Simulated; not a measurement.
The cost of calculations on FeN3H9Br3

FeN3H9Br3 has 16 atoms, and is taken here with a charge of +1 and with spin multiplicity 1. A run at the PBE0-D4/def2-TZVP level (336 basis functions) finished in 42 s, on 4 threads of an Intel Xeon 6975P-C (Granite Rapids). Every run below took under a minute.

Neighbour distances: Fe–Br 2.39 to 2.44 Å, Fe–N 2.00 to 2.05 Å, N–H 1.02 to 1.03 Å. Single points, computed with an electronic-structure code. Settings: def2-TZVP (336 functions); no search from other starts. Hardware for each run: 4 threads of an Intel Xeon 6975P-C (Granite Rapids).

Method     Energy (hartree)  HOMO–LUMO gap (eV)  Wall time  Notes
PBE-D4     −9154.29119       –                   5.5 s      started from an earlier run
r²SCAN-D4  −9155.70377       –                   13 s       started from an earlier run
PBE0-D4    −9154.50484       1.89                42 s

No ratio to PBE-D4 is drawn for r²SCAN-D4 or PBE0-D4, because of different settings or a start from an earlier run.

The PBE0-D4 run was launched with:
    dft run in.yaml --threads 4 --pin off --events-out ev --progress --plain --max-ram 9574MiB

Times are wall-clock times, each measured once on a shared host, where other jobs can slow it. The times of the program are those of a development build of December 2026. Results belong to these settings; their convergence is not shown here.
